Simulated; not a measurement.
# The cost of calculations on Al2Si5

Al2Si5 has 7 atoms, and is taken here as neutral and with spin multiplicity 1. A run at the CCSD(T)/def2-TZVPP level (294 basis functions) took 10 min, on 4 threads of an Arm Neoverse V2, building on an earlier run.

Neighbour distances: Si–Si 2.27 to 2.39 Å, Al–Si 2.35 to 2.56 Å, Al–Al 2.64 Å. Single points, computed with an electronic-structure code. Settings: no search from other starts; started from an earlier run. Each run used 4 threads of an Arm Neoverse V2.
- LDA (def2-TZVP, 259 functions): 1.8 s; energy −1924.51328 hartree, HOMO–LUMO gap 1.20 eV
- BLYP-D4 (def2-TZVP, 259 functions): 3.3 s; energy −1932.35133 hartree, HOMO–LUMO gap 1.19 eV
- r²SCAN-D4 (def2-TZVP, 259 functions): 8.0 s; energy −1932.13069 hartree, HOMO–LUMO gap 1.37 eV
- PBE0-D4 (def2-TZVP, 259 functions): 8.0 s; energy −1931.49528 hartree, HOMO–LUMO gap 2.39 eV
- CCSD(T) (def2-TZVPP, 294 functions; 35 frozen orbitals): 10 min; energy −1929.18691 hartree, correlation energy −0.81181 hartree

No ratio to LDA/def2-TZVP is drawn for r²SCAN-D4/def2-TZVP, PBE0-D4/def2-TZVP or CCSD(T)/def2-TZVPP, because of different settings or a start from an earlier run.

The CCSD(T)/def2-TZVPP run was launched with `dft run in.yaml --threads 4 --pin off --events-out ev --progress --plain --max-ram 4787MiB`.

Times are wall-clock times, each measured once on a host shared with other jobs, which makes it rough. The program was a development build of December 2026, and later builds may differ in speed. Results belong to these settings; their convergence is not shown here.
